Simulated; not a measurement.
# The cost of calculations on CH4F2GaS

CH4F2GaS (SMILES FC[SH+][GaH][F]) has 9 atoms, and is taken here with a charge of +1 and with spin multiplicity 1. A run at the r²SCAN-D4/def2-SVP level (112 basis functions) finished in 1.3 s, on 2 threads of an Intel Xeon 6975P-C (Granite Rapids).

Neighbour distances include: Ga–S 2.57 Å, Ga–F 1.73 Å, C–S 1.84 Å, C–F 1.39 Å. Single points, computed with an electronic-structure code. Hardware for each run: 2 threads of an Intel Xeon 6975P-C (Granite Rapids).

| Method | Basis | Energy (hartree) | HOMO–LUMO gap (eV) | Wall time | Notes |
| --- | --- | --- | --- | --- | --- |
| r²SCAN-D4 | def2-SVP (112 functions) | −2562.30873 | 6.10 | 1.3 s | no search from other starts |
| HF | STO-3G (46 functions) | −2529.72104 | – | 0.26 s |  |

No ratio is drawn from the two times, since the runs differ in settings.

The r²SCAN-D4/def2-SVP run was launched with `dft run input.yaml --threads 2 --pin off --max-ram 4350MiB --events-out events.jsonl --progress --plain --runs-dir runs`.

Times are wall-clock times, each measured once on a host shared with other jobs, which makes it rough. The times of the program are those of a development build of December 2026. Unless noted, its times include a search for a lower state from other starts. The results hold for the settings shown, and need not be converged.
